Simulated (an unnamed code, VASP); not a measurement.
SrZn31S32: PBEsol and HSE06

The system is a supercell of composition SrZn31S32. A run at the HSE06 level (64 atoms, 1×1×1 shifted k mesh) finished in 30 s in the unnamed code, on one NVIDIA GB300 GPU and 8 threads of an Arm Neoverse V2.

Cell: 64 atoms, edges of 10.713 Å, angles of 90°, 19.21 Å³ per atom. Single point with forces, populations and analysis of states, run with the unnamed code. Settings: plane waves to 420 eV with PAW; a 1×1×1 shifted k mesh; no spin polarisation; symmetry off. HSE06 took 30 s on one NVIDIA GB300 GPU and 8 threads of an Arm Neoverse V2. Result: gap 4.42 eV, largest force 0.098 eV/Å.

The cell is the same as above. Single point with forces and stress, run with VASP 6.6.1. Settings: plane waves to 400 eV with PAW (S, Sr_sv, Zn); a 1×1×1 shifted k mesh; no spin polarisation; symmetry off. PBEsol result: gap 3.06 eV, pressure 1.6 GPa, largest force 0.094 eV/Å.

The HSE06 run was launched with:
    dft run in.yaml --threads 8 --pin off --max-ram 118750MiB --runs-dir r --events-out ev --progress --plain --backend cuda --devices 0,

Each time is the wall time of a single run on a host shared with other jobs, which makes it rough. Other jobs may have used the GPU too. The unnamed code was a development build of December 2026, and later builds may differ in speed. Gaps lie between the cell's highest filled and lowest empty level on the k mesh. Results belong to these settings; their convergence is not shown here.
